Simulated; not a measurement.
Timings for Pt4: PBE, RPA@PBE and more

Pt4 has 4 atoms, and is taken here with a charge of +1 and with spin multiplicity 2. A run at the RPA@PBE/def2-TZVP level (160 basis functions) took 12 s, on 4 threads of an Arm Neoverse V1, building on an earlier run. Every run below took under five minutes.

Neighbour distances: Pt–Pt 2.60 to 2.62 Å. Single points, computed with an electronic-structure code. Settings: def2-TZVP (160 functions); unrestricted; no search from other starts; core potential; started from an earlier run. Each run used 4 threads of an Arm Neoverse V1.

Method     Energy (hartree)  Correlation energy (hartree)  Wall time  Notes
BLYP-D4    −477.12468        –                             8.5 s
PBE-D4     −477.34678        –                             7.0 s
r²SCAN-D4  −477.35219        –                             15 s
HSE06-D4   −477.09966        –                             9.5 s
LC-ωPBE    −477.13322        –                             20 s
ωB97M-V    −476.73576        –                             1.7 min
B2PLYP     −476.37791        –                             27 s       no frozen orbitals
MP2        −475.11451        −1.66911                      21 s       no frozen orbitals
RPA@PBE    −475.56202        −2.26435                      12 s       no frozen orbitals

No ratio to PBE-D4 is drawn for the higher levels, because of a start from an earlier run. ⟨S²⟩ of the unrestricted determinant reaches 2.08, against 0.75 for a pure spin state.

The RPA@PBE run was launched with:
    dft run in.yaml --threads 4 --pin off --events-out ev --progress --plain --max-ram 3916MiB

Times are wall-clock times, each measured once on a shared host, where other jobs can slow it. The times of the program are those of a development build of December 2026. Results belong to these settings; their convergence is not shown here.
